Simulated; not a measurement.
What BLYP and CCSD(T) cost for CH7GaOSi

CH7GaOSi has 11 atoms, and is taken here as neutral and with spin multiplicity 1. A run at the CCSD(T)/def2-TZVPP level (250 basis functions) finished in 3.8 s, on one NVIDIA H100 GPU and 2 threads of an AMD EPYC 7R13 (Zen 3). Every run below took under a minute.

Neighbour distances include: Ga–Si 2.84 Å, Ga–O 2.24 Å, Ga–C 2.02 Å, Si–O 1.70 Å. Single points, run with an electronic-structure code.

Method     Basis                       Energy (hartree)  Correlation energy (hartree)  HOMO–LUMO gap (eV)  Dipole (D)  Wall time  Hardware                                            Notes
BLYP-D4    def2-TZVPP (250 functions)  −2332.02653       –                             4.75                –           3.8 s      2 threads, AMD EPYC 7R13 (Zen 3)
revPBE-D4  def2-TZVPP (250 functions)  −2331.76930       –                             4.88                –           3.6 s      2 threads, AMD EPYC 7R13 (Zen 3)
B97M-V     def2-TZVPP (250 functions)  −2331.53129       –                             5.31                –           13 s       2 threads, AMD EPYC 7R13 (Zen 3)
r²SCAN-D4  def2-TZVPP (250 functions)  −2331.89373       –                             5.45                2.07        8.0 s      2 threads, AMD EPYC 7R13 (Zen 3)                    also forces
HSE06-D4   def2-TZVPP (250 functions)  −2331.47382       –                             6.03                –           6.5 s      2 threads, AMD EPYC 7R13 (Zen 3)
LC-ωPBE    def2-TZVPP (250 functions)  −2331.58755       –                             11.52               –           5.0 s      2 threads, AMD EPYC 7R13 (Zen 3)
PBE0-D4    def2-TZVPP (250 functions)  −2331.48806       –                             6.79                –           5.5 s      2 threads, AMD EPYC 7R13 (Zen 3)
PBE-QIDH   def2-TZVPP (250 functions)  −2331.04894       –                             –                   –           12 s       2 threads, AMD EPYC 7R13 (Zen 3)                    16 frozen orbitals
MP2        def2-QZVPP (483 functions)  −2330.22083       −1.07027                      –                   –           4.2 s      1 × NVIDIA H100 + 2 threads, AMD EPYC 7R13 (Zen 3)  16 frozen orbitals
RPA@PBE    def2-TZVPP (250 functions)  −2330.31885       −1.29267                      –                   –           7.5 s      2 threads, AMD EPYC 7R13 (Zen 3)                    16 frozen orbitals
CCSD(T)    def2-TZVPP (250 functions)  −2329.94185       −0.84641                      –                   –           3.8 s      1 × NVIDIA H100 + 2 threads, AMD EPYC 7R13 (Zen 3)  16 frozen orbitals

With matching settings and hardware, RPA@PBE/def2-TZVPP took about 0.58 times as long as B97M-V/def2-TZVPP. A ratio under one can come from fewer iterations or a quieter host. No ratio to B97M-V/def2-TZVPP is drawn for the other higher levels, because of different hardware or settings or possibly different loads on the hosts.

The CCSD(T)/def2-TZVPP run was launched with:
    dft run in.yaml --threads 2 --pin off --events-out ev --progress --plain --max-ram 22528MiB --backend cuda --devices 0, --max-vram 18GiB

Times are wall-clock times, each measured once on a shared host, where other jobs can slow it. Other jobs may have used the GPU too. The times of the program are those of a development build of December 2026. Unless noted, its times include a search for a lower state from other starts. Results belong to these settings; their convergence is not shown here.
